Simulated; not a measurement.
# How long does r²SCAN take for Ga3SbSe4?

The system is a crystal of composition Ga3SbSe4. A run at the r²SCAN level (8 atoms, 8×8×4 k mesh) finished in 73 s, on 1 thread of an Arm Neoverse V1. Every run below took under five minutes.

Cell: 8 atoms, space group P4/mmm, edges of 4.056, 4.056 and 11.359 Å, angles of 90°, 23.36 Å³ per atom. Single points with forces and stress, run with an electronic-structure code. Settings: an 8×8×4 k mesh; no spin polarisation. Each run used 1 thread of an Arm Neoverse V1.

| Method | Basis | Gap (eV) | Pressure (GPa) | Largest force (eV/Å) | Wall time | Notes |
| --- | --- | --- | --- | --- | --- | --- |
| PBE | PAW, 420 eV | none | 0.0 | 0.003 | 3.4 min | also bands on a path, DOS, Bader charges, populations and fields on a grid |
| r²SCAN | PAW, 500 eV | none | −1.7 | 0.037 | 73 s |  |

No ratio is drawn from the two times, since the runs differ in settings.

The r²SCAN run was launched with `dft run input.yaml --threads 1 --pin off --max-ram 2560MiB --backend cpu --events-out ev --progress --plain --runs-dir out`.

Each time is the wall time of a single run on a host shared with other jobs, which makes it rough. The program was a development build of December 2026, and later builds may differ in speed. Results belong to these settings; their convergence is not shown here.
